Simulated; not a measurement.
# NdN6H18: results and run times by method

NdN6H18 has 25 atoms, and is taken here with a charge of +3 and with spin multiplicity 4, which need not be its ground state. A run at the RPA@PBE/def2-SVP level (252 basis functions) needed 64 s, on 4 threads of an Arm Neoverse V2, building on an earlier run.

Neighbour distances: Nd–N 2.60 Å, N–H 1.03 Å. Single points, computed with an electronic-structure code. Settings: unrestricted; no search from other starts; core potential; started from an earlier run. Each run used 4 threads of an Arm Neoverse V2.
- PBE-D4 (def2-SVP, 252 functions): 40 s; energy −899.26366 hartree
- r²SCAN-D4 (def2-TZVP, 387 functions; also forces): 4.1 min; energy −899.98794 hartree
- PBE0-D4 (def2-SVP, 252 functions): 76 s; energy −899.27160 hartree
- MP2 (def2-SVP, 252 functions; 10 frozen orbitals): 60 s; energy −897.89066 hartree, correlation energy −1.92556 hartree
- RPA@PBE (def2-SVP, 252 functions; 10 frozen orbitals): 64 s; energy −898.73927 hartree, correlation energy −2.90920 hartree

No ratio to PBE-D4/def2-SVP is drawn for the higher levels, because of different settings or a start from an earlier run.

The RPA@PBE/def2-SVP run was launched with `dft run in.yaml --threads 4 --pin off --events-out ev --progress --plain --max-ram 6963MiB`.

Times are wall-clock times, each measured once on a host shared with other jobs, which makes it rough. The times of the program are those of a development build of December 2026. The results hold for the settings shown, and need not be converged.
